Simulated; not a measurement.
# Pb3GeTe4 at 2 levels of theory: results, times and hardware

The system is a crystal of composition Pb3GeTe4. A run at the r²SCAN level (8 atoms, 6×6×6 k mesh) finished in 37 s, on 2 threads of an Arm Neoverse V2.

Cell: 8 atoms, space group I4/mmm, edges of 7.856 Å, angles of 131.8°, 131.8° and 70.6°, 33.03 Å³ per atom. Single points with forces, stress and bands on a path, computed with an electronic-structure code. Settings: a 6×6×6 k mesh; no spin polarisation. Each one ran with 2 threads of an Arm Neoverse V2.

| Method | Basis | Gap (eV) | Pressure (GPa) | Largest force (eV/Å) | Wall time |
| --- | --- | --- | --- | --- | --- |
| PBE | PAW, 420 eV | 0.58 | 0.7 | 0.015 | 18 s |
| r²SCAN | PAW, 500 eV | 0.72 | 0.0 | 0.002 | 37 s |

No cost ratio is given, since the runs differ in settings.

The r²SCAN run was launched with `dft run input.yaml --threads 2 --pin off --max-ram 3686MiB --backend cpu --events-out ev --progress --plain --runs-dir out`.

Times are wall-clock times, each measured once on a shared host, where other jobs can slow it. The times of the program are those of a development build of December 2026. Gaps are read on the k mesh, which can miss the band edges. Results belong to these settings; their convergence is not shown here.
